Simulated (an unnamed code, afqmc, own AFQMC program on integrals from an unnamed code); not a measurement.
# What PBE cost for CH4AlFS

CH4AlFS has 8 atoms, and is taken here with a charge of +1 and with spin multiplicity 2.

Neighbour distances include: Al–S 2.18 Å, Al–F 1.67 Å, Al–C 1.93 Å, S–H 1.35 Å. The geometry need not be a minimum. Single points, run with the unnamed code. Settings: unrestricted.

| Method | Basis | Energy (hartree) | Correlation energy (hartree) | Wall time | Hardware | Notes |
| --- | --- | --- | --- | --- | --- | --- |
| PBE | def2-TZVP (160 functions) | −780.36440 | – | 14 s | 1 thread, AMD EPYC 7R13 (Zen 3) |  |
| r²SCAN | def2-TZVP (160 functions) | −780.70441 | – | 36 s | 1 thread, AMD EPYC 7R13 (Zen 3) |  |
| B3LYP | def2-TZVP (160 functions) | −780.86522 | – | 17 s | 1 thread, AMD EPYC 7R13 (Zen 3) |  |
| PBE0 | def2-TZVP (160 functions) | −780.41955 | – | 28 s | 1 thread, AMD EPYC 7R13 (Zen 3) |  |
| ωB97M-V | def2-TZVP (160 functions) | −780.72974 | – | 45 s | 1 thread, AMD EPYC 7R13 (Zen 3) |  |
| B2PLYP | def2-TZVP (160 functions) | −780.48377 | – | 12 s | 1 thread, AMD EPYC 7R13 (Zen 3) | 12 frozen orbitals |
| CCSD(T) | def2-TZVPP (202 functions) | −779.67641 | −0.70547 | 12 s | 1 × NVIDIA H100 + 1 thread, AMD EPYC 7R13 (Zen 3) | 12 frozen orbitals |
| CCSD(T) | def2-QZVPP (374 functions) | −779.75298 | −0.75653 | 48 s | 1 × NVIDIA H100 + 1 thread, AMD EPYC 7R13 (Zen 3) | 12 frozen orbitals |

No ratio to PBE/def2-TZVP is drawn for the higher levels, because of different hardware or settings or searches for a lower state.

The geometry is the same as above. Single point, run with afqmc (an in-house AFQMC program). Settings: def2-TZVP (160 functions); unrestricted; 23 correlated electrons; integrals made beforehand. AFQMC/CISD (phaseless, with the CISD trial state; statistical error 0.62 millihartree) result: energy −779.66383 hartree.

The AFQMC/CISD/def2-TZVP run was launched with `afqmc ham --method phaseless --trial cisd --walkers 300 --populations 10 --least-time 60 --time-step 0.005 --steps-per-block 50 --equilibration-blocks 28 --max-blocks 4000 --target-error 0.00029 --factor-cut 1e-05 --start spin_pure --seed 2855 --release-times 0.21,0.42,0.63,0.9 --release-step 0.03 --release-every 5 --taylor-order 6`.

Times are wall-clock times, each measured once on a host shared with other jobs, which makes it rough. Other jobs may have used the GPU too. The times of the unnamed code are those of a development build of December 2026. Unless noted, its times include a search for a lower state from other starts. The results hold for the settings shown, and need not be converged.
